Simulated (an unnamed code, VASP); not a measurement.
# What PBE cost for CdTe

The system is a crystal of composition CdTe.

Cell: 4 atoms, space group Cmcm, edges of 4.356, 4.356 and 6.091 Å, angles of 90°, 90° and 90.5°, 28.89 Å³ per atom. Single points with forces and stress, run with VASP 6.6.1. Settings: no spin polarisation.

| Method | Basis | k mesh | Gap (eV) | Pressure (GPa) | Largest force (eV/Å) | Wall time | Hardware |
| --- | --- | --- | --- | --- | --- | --- | --- |
| PBE | PAW (Cd, Te), 520 eV | 9×9×6 | none | −0.1 | 0.043 | 2.3 min | 1 MPI rank, Intel Xeon Platinum 8488C (Sapphire Rapids) |
| r²SCAN | PAW (Cd, Te), 550 eV | 4×4×4 | none | −1.1 | 0.084 | 3.1 min | 1 MPI rank, AMD EPYC 7R13 (Zen 3) |

No ratio is drawn from the two times, since the runs differ in hardware and settings. The time of r²SCAN includes a first step with PBE, which took 42 s.

Another cell: 4 atoms, edges of 4.303, 4.371 and 6.144 Å, angles of 90.5°, 90.2° and 89.8°, 28.89 Å³ per atom. Single point with forces, stress and fields on a grid, computed with the unnamed code. Settings: plane waves to 420 eV with PAW; a 4×4×3 k mesh; no spin polarisation; PBEsol0. Result: no gap, pressure −3.6 GPa, largest force 0.080 eV/Å.

The PBEsol0 run was launched with `dft run input.yaml --threads 2 --pin off --max-ram 5632MiB --backend cpu --events-out ev --progress --plain --runs-dir out`.

Each time is the wall time of a single run on a shared host, where other jobs can slow it. The unnamed code was a development build of December 2026. Results belong to these settings; their convergence is not shown here.
